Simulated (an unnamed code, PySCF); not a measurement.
# What r²SCAN cost for C3H14BNSi

C3H14BNSi (SMILES [BH3-][NH+](C)C[SiH2]C) has 20 atoms, and is taken here as neutral and with spin multiplicity 1.

Neighbour distances include: Si–C 1.89 to 1.92 Å, C–N 1.46 Å, B–N 1.63 Å, Si–H 1.47 to 1.48 Å. Single points, computed with the unnamed code. Each one ran with 4 threads of an Arm Neoverse V1.
- r²SCAN-D4 (def2-SVP, 158 functions; no search from other starts): 2.3 s; energy −491.44061 hartree
- HF (STO-3G, 48 functions): 0.22 s; energy −484.12524 hartree

No cost ratio is given, since the runs differ in settings.

Neighbour distances include: Si–C 1.89 to 1.92 Å, C–N 1.46 Å, B–N 1.63 Å, Si–H 1.47 to 1.48 Å. NMR calculation with field gradients, computed with PySCF 2.14.0 (with in-house routines). Settings: pcSseg-1 (179 functions); density fitting; PBE0. Result: mean C shielding 157.4 ppm, mean H shielding 29.54 ppm, HOMO–LUMO gap 8.30 eV.

The r²SCAN-D4/def2-SVP run was launched with `dft run input.yaml --threads 4 --pin off --max-ram 7830MiB --events-out events.jsonl --progress --plain --runs-dir runs`.

Each time is the wall time of a single run on a host shared with other jobs, which makes it rough. The times of the unnamed code are those of a development build of December 2026. Unless noted, its times include a search for a lower state from other starts. Results belong to these settings; their convergence is not shown here.
